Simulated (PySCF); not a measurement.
# How long does PBE0 take for C7H5Cl3?

C7H5Cl3 (SMILES ClC(Cl)(Cl)C12C3C4C3C1C42) has 15 atoms, and is taken here as neutral and with spin multiplicity 1. An NMR calculation at the PBE0/pcSseg-1 level (216 basis functions) needed 98 s in PySCF, on 1 thread of an Intel Xeon at 2.5 GHz. Every run below took under five minutes.

Neighbour distances: C–Cl 1.78 to 1.79 Å, C–C 1.47 to 1.55 Å, C–H 1.09 Å. TDDFT calculation with polarisability, run with PySCF 2.14.0 (with in-house routines). Settings: def2-SVPD (261 functions); density fitting; continuum solvent, acetonitrile. ωB97X-D (6 singlets) took 2.3 min on 1 thread of an Intel Xeon at 2.5 GHz. Result: lowest singlet excitation 5.81 eV, HOMO–LUMO gap 9.76 eV.

The geometry is the same as above. NMR calculation, computed with PySCF 2.14.0 (with in-house routines). Settings: pcSseg-1 (216 functions); density fitting; continuum solvent, water. PBE0 took 98 s on 1 thread of an Intel Xeon at 2.5 GHz. Result: mean C shielding 136.4 ppm, mean H shielding 28.44 ppm, HOMO–LUMO gap 6.24 eV.

Each time is the wall time of a single run on a host shared with other jobs, which makes it rough. The results hold for the settings shown, and need not be converged.
